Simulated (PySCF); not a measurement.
# Timings for C4H4Na: CAM-B3LYP and PBE0

C4H4Na has 9 atoms, and is taken here with a charge of +1 and with spin multiplicity 1. An NMR calculation at the PBE0/pcSseg-2 level (228 basis functions) needed 40 s in PySCF, on 1 thread of an Arm Neoverse V1. Every run below took under a minute.

Neighbour distances: Na–C 2.71 to 2.73 Å, C–C 1.34 to 1.58 Å, C–H 1.09 Å. TDDFT calculation with polarisability, computed with PySCF 2.14.0 (with in-house routines). Settings: def2-SVPD (130 functions); density fitting. CAM-B3LYP (6 singlets and 2 triplets) took 16 s on 1 thread of an Arm Neoverse V1. Result: lowest singlet excitation 2.57 eV, HOMO–LUMO gap 6.35 eV.

The geometry is the same as above. NMR calculation with field gradients and a triplet excitation, run with PySCF 2.14.0 (with in-house routines). Settings: pcSseg-2 (228 functions); density fitting. PBE0 took 40 s on 1 thread of an Arm Neoverse V1. Result: mean C shielding 27.5 ppm, mean H shielding 24.82 ppm, HOMO–LUMO gap 3.83 eV.

Times are wall-clock times, each measured once on a shared host, where other jobs can slow it. Results belong to these settings; their convergence is not shown here.
